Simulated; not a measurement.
[The picture that belongs here is missing.]

System: the polonium ion Po⁵⁺, configuration [Xe] 4f14 5d10 6s1. Theory: Dirac Kohn-Sham, PBE, spin-unpolarised, spherical densities, finite nucleus (computed with the in-house radial solver).

The plot shows the large and small radial components of the 5d5/2 spinor.

> What does the plot show?

The spinor has κ = −3: the large component has l = 2 and 2 radial nodes (r = 0.179 and 0.506 bohr), the small one has l = 3. The small component carries 0.039 % of the norm; ⟨r⟩ = 1.16 bohr and the eigenvalue is −85.6 eV.

Cost: the run behind this needed 0.2 s (wall time) on one thread (processor not recorded).
